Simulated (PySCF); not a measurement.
The cost of calculations on C6H8F2O

C6H8F2O (SMILES C=CC1(F)CCC(F)O1) has 17 atoms, and is taken here as neutral and with spin multiplicity 1. An NMR calculation at the PBE0/pcSseg-1 level (193 basis functions) needed 27 s in PySCF, on 1 thread of an Arm Neoverse V2. Every run below took under five minutes.

Neighbour distances: C–F 1.39 Å, C–O 1.38 to 1.40 Å, C–C 1.32 to 1.54 Å, C–H 1.08 to 1.10 Å. NMR calculations, run with PySCF 2.14.0 (with in-house routines). Settings: density fitting. Each one ran with 1 thread of an Arm Neoverse V2.

Method  Basis                      Mean C shielding (ppm)  Mean H shielding (ppm)  HOMO–LUMO gap (eV)  Wall time  Notes
B97-D   def2-SVPD (253 functions)  98.7                    27.89                   5.71                1.7 min
PW91    pcSseg-1 (193 functions)   81.1                    27.33                   5.71                26 s       continuum solvent, methanol
PBE0    pcSseg-1 (193 functions)   88.7                    27.60                   7.95                27 s       also field gradients

No ratio to B97-D/def2-SVPD is drawn for PBE0/pcSseg-1, since the runs differ in settings.

Times are wall-clock times, each measured once on a shared host, where other jobs can slow it. Results belong to these settings; their convergence is not shown here.
